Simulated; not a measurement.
# Timings for KSrF3: PBE, HSE06 and more

The system is a crystal of composition KSrF3. A run at the HSE06 level (5 atoms, 4×4×4 k mesh) finished in 22 s, on 4 threads of an Arm Neoverse N1. Every run below took under a minute.

Cell: 5 atoms, space group Pm-3m, edges of 4.706 Å, angles of 90°, 20.85 Å³ per atom. Single points with forces and stress, run with an electronic-structure code. Settings: a 4×4×4 k mesh; no spin polarisation.
- PBE (plane waves to 420 eV with PAW; also fields on a grid): 1.4 s on 4 threads of an Arm Neoverse N1; gap 5.55 eV, pressure 1.4 GPa
- r²SCAN (plane waves to 500 eV with PAW): 2.8 s on 2 threads of an Arm Neoverse V1; gap 6.28 eV, pressure 0.0 GPa
- HSE06 (plane waves to 420 eV with PAW; also fields on a grid): 22 s on 4 threads of an Arm Neoverse N1; gap 7.51 eV, pressure 0.5 GPa

At the same numerical settings on the same kind of machine, HSE06 took about 15 times as long as PBE. No ratio to PBE is drawn for r²SCAN, since the runs differ in hardware and settings. The gap is 1.96 eV wider with HSE06 than with PBE.

The HSE06 run was launched with `dft run input.yaml --threads 4 --pin off --max-ram 4608MiB --backend cpu --events-out ev --progress --plain --runs-dir out`.

Each time is the wall time of a single run on a host shared with other jobs, which makes it rough. The program was a development build of December 2026, and later builds may differ in speed. Gaps are read on the k mesh, which can miss the band edges. Results belong to these settings; their convergence is not shown here.
